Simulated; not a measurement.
# C3H3Cl at 6 levels of theory: results, times and hardware

C3H3Cl (SMILES ClC1=CC1) has 7 atoms, and is taken here as neutral and with spin multiplicity 1. A run at the CCSD(T)/def2-TZVPP level (177 basis functions) finished in 37 s, on 2 threads of an Arm Neoverse V1. Every run below took under a minute.

Neighbour distances: C–Cl 1.68 Å, C–C 1.29 to 1.52 Å, C–H 1.08 to 1.09 Å. Single points, computed with an electronic-structure code. Settings: def2-TZVPP (177 functions). Each run used 2 threads of an Arm Neoverse V1.

| Method | Energy (hartree) | Correlation energy (hartree) | HOMO–LUMO gap (eV) | Wall time | Notes |
| --- | --- | --- | --- | --- | --- |
| PBE-D4 | −575.94522 | – | – | 1.8 s |  |
| r²SCAN-D4 | −576.17685 | – | – | 3.6 s |  |
| B3LYP-D4 | −576.30227 | – | – | 2.3 s |  |
| PBE0-D4 | −575.98977 | – | 7.12 | 2.5 s |  |
| ωB97M-V | −576.20355 | – | – | 7.5 s |  |
| CCSD(T) | −575.52766 | −0.73193 | – | 37 s | 8 frozen orbitals |

At the same numerical settings on the same kind of machine, r²SCAN-D4 took about 2.1 times as long as PBE-D4, ωB97M-V about 4.3 times and CCSD(T) about 21 times.

The CCSD(T) run was launched with `dft run in.yaml --threads 2 --pin off --events-out ev --progress --plain --max-ram 4352MiB`.

Each time is the wall time of a single run on a host shared with other jobs, which makes it rough. The program was a development build of December 2026, and later builds may differ in speed. Unless noted, its times include a search for a lower state from other starts. Results belong to these settings; their convergence is not shown here.
